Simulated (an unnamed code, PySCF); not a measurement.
C4H10N2Si: results and run times by method

C4H10N2Si (SMILES CN([SiH3])CCC#N) has 17 atoms, and is taken here as neutral and with spin multiplicity 1. An NMR calculation at the PBE0/pcSseg-1 level (176 basis functions) took 19 s in PySCF, on 1 thread of an Arm Neoverse V2.

Neighbour distances include: Si–N 1.74 Å, C–N 1.16 to 1.45 Å, C–C 1.46 to 1.54 Å, Si–H 1.49 to 1.50 Å. NMR calculations, computed with PySCF 2.14.0 (with in-house routines). Settings: pcSseg-1 (176 functions); density fitting. Each one ran with 1 thread of an Arm Neoverse V2.

Method  Mean C shielding (ppm)  Mean H shielding (ppm)  HOMO–LUMO gap (eV)  Wall time  Notes
KT3     124.5                   27.99                   4.88                26 s
PBE0    124.1                   27.98                   6.93                19 s       also field gradients

No ratio is drawn from the two times, since the runs differ in settings.

Another geometry was used too. Neighbour distances include: Si–N 1.72 Å, C–N 1.14 to 1.44 Å, C–C 1.44 to 1.55 Å, Si–H 1.46 to 1.47 Å. Single point, run with the unnamed code. Settings: def2-SVP (152 functions); no search from other starts. r²SCAN-D4 result: energy −556.94115 hartree.

The r²SCAN-D4/def2-SVP run was launched with:
    dft run input.yaml --threads 4 --pin off --max-ram 7830MiB --events-out events.jsonl --progress --plain --runs-dir runs

Each time is the wall time of a single run on a host shared with other jobs, which makes it rough. Results belong to these settings; their convergence is not shown here.
